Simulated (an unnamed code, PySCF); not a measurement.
# TiSiNH5I4 at 11 levels of theory: results, times and hardware

TiSiNH5I4 has 12 atoms, and is taken here as neutral and with spin multiplicity 1.

Neighbour distances include: Ti–I 2.57 to 2.60 Å, Ti–N 2.29 Å, Si–N 1.82 Å, Si–H 1.48 to 1.49 Å. Single points, run with the unnamed code. Settings: def2-TZVPP; core potential.

| Method | Energy (hartree) | Dipole (D) | Wall time | Hardware | Notes |
| --- | --- | --- | --- | --- | --- |
| LDA | −2382.56219 | 3.56 | 4.3 s | 8 threads, Intel Xeon 6975P-C (Granite Rapids) | also forces |
| PBE-D4 | −2387.40687 | 3.54 | 6.3 s | 8 threads, Intel Xeon 6975P-C (Granite Rapids) | also forces |
| B97M-V | −2387.51032 | 3.48 | 15 s | 8 threads, Intel Xeon 6975P-C (Granite Rapids) | also forces |
| r²SCAN-D4 | −2388.26367 | 3.77 | 9.2 s | 8 threads, Intel Xeon 6975P-C (Granite Rapids) | also forces |
| B3LYP-D4 | −2388.31364 | 3.84 | 15 s | 8 threads, Intel Xeon 6975P-C (Granite Rapids) | also forces |
| PBE0-D4 | −2387.54016 | 3.87 | 13 s | 8 threads, Intel Xeon 6975P-C (Granite Rapids) | also forces |
| ωB97M-V | −2387.66902 | 4.04 | 25 s | 8 threads, Intel Xeon 6975P-C (Granite Rapids) | also forces |
| PBE-QIDH | −2386.72596 | – | 20 s | 8 threads, Intel Xeon 6975P-C (Granite Rapids) |  |
| MP2 | −2384.45280 | – | 15 s | 8 threads, Intel Xeon 6975P-C (Granite Rapids) |  |
| CCSD(T) | −2384.41380 | – | 2.8 min | 1 × NVIDIA H100 + 2 threads, AMD EPYC 7R13 (Zen 3) |  |

At the same numerical settings on the same kind of machine, r²SCAN-D4 took about 1.5 times as long as PBE-D4, and ωB97M-V about 3.9 times. No ratio to PBE-D4 is drawn for PBE-QIDH, MP2 or CCSD(T), since the runs differ in hardware or settings.

Neighbour distances include: Ti–I 2.57 to 2.60 Å, Ti–N 2.29 Å, Si–N 1.82 Å, Si–H 1.48 to 1.49 Å. Single points, computed with PySCF 2.14.0. Settings: density fitting; core potential. Each run used 4 threads of an Intel Xeon 6975P-C (Granite Rapids).

| Method | Basis | Energy (hartree) | Correlation energy (hartree) | HOMO–LUMO gap (eV) | Dipole (D) | Notes |
| --- | --- | --- | --- | --- | --- | --- |
| PBE-D4 | def2-TZVPP (407 functions) | −2387.40697 | – | 1.88 | 3.54 |  |
| r²SCAN-D4 | def2-TZVPP (407 functions) | −2388.26380 | – | 2.12 | 3.77 |  |
| B3LYP-D4 | def2-TZVPP (407 functions) | −2388.31378 | – | 3.24 | 3.84 |  |
| B2PLYP | def2-TZVPP (407 functions) | −2386.88191 | – | – | – | 27 frozen orbitals |
| MP2 | def2-TZVPP (407 functions) | −2384.45252 | −2.84186 | – | – | 27 frozen orbitals |
| CCSD(T) | def2-SVP (192 functions) | −2382.49049 | −1.20965 | – | – | 27 frozen orbitals |

The CCSD(T)/def2-SVP run was launched with `python input.py`.

Times are wall-clock times, each measured once on a host shared with other jobs, which makes it rough. Other jobs may have used the GPU too. The times of the unnamed code are those of a development build of December 2026. Unless noted, its times include a search for a lower state from other starts. The results hold for the settings shown, and need not be converged.
